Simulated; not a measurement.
# CHGa2 at 2 levels of theory: results, times and hardware

CHGa2 has 4 atoms, and is taken here with a charge of +1 and with spin multiplicity 3, which need not be its ground state. A run at the CCSD(T)/cc-pVDZ level (73 basis functions) needed 57 s, on 1 thread of an Arm Neoverse N1. Every run below took under a minute.

Neighbour distances: Ga–Ga 2.64 Å, Ga–C 1.96 Å, C–H 1.09 Å. Single points, run with an electronic-structure code. Settings: cc-pVDZ (73 functions). Each run used 1 thread of an Arm Neoverse N1.

| Method | Energy (hartree) | Correlation energy (hartree) | Wall time | Notes |
| --- | --- | --- | --- | --- |
| HF | −3884.57700 | – | 30 s | unrestricted |
| CCSD(T) | −3884.77959 | −0.21012 | 57 s | 29 frozen orbitals; restricted open-shell; also forces |

No ratio is drawn from the two times, since the runs differ in settings.

The CCSD(T) run was launched with `dft run in.yaml --threads 1 --pin off --events-out ev --progress --plain --max-ram 2393MiB`.

Each time is the wall time of a single run on a shared host, where other jobs can slow it. The program was a development build of December 2026, and later builds may differ in speed. Unless noted, its times include a search for a lower state from other starts. The results hold for the settings shown, and need not be converged.
